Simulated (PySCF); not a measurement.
# What r²SCAN and B3LYP cost for CeH6O4

CeH6O4 has 11 atoms, and is taken here with a charge of +2 and with spin multiplicity 1. A run at the B3LYP level (116 basis functions) took 6.9 s in PySCF, on 2 threads of an Arm Neoverse V2, building on an earlier run.

Neighbour distances: Ce–O 1.82 to 2.39 Å, O–H 0.99 Å. Single points with forces, run with PySCF 2.14.0. Settings: Ce lcecp-2-SVP with ECP46, O def2-SVP, H def2-SVP (116 functions); density fitting; started from an earlier run. Each one ran with 2 threads of an Arm Neoverse V2.
- TPSS: 11 s; energy −342.41866 hartree, HOMO–LUMO gap 5.58 eV
- r²SCAN: 12 s; energy −342.24958 hartree, HOMO–LUMO gap 5.90 eV
- B3LYP: 6.9 s; energy −342.39191 hartree, HOMO–LUMO gap 7.24 eV

No ratio to TPSS is drawn for B3LYP, because of a start from an earlier run.

The B3LYP run was launched with `OMP_NUM_THREADS=2 python run.py`.

Times are wall-clock times, each measured once on a host shared with other jobs, which makes it rough. The results hold for the settings shown, and need not be converged.
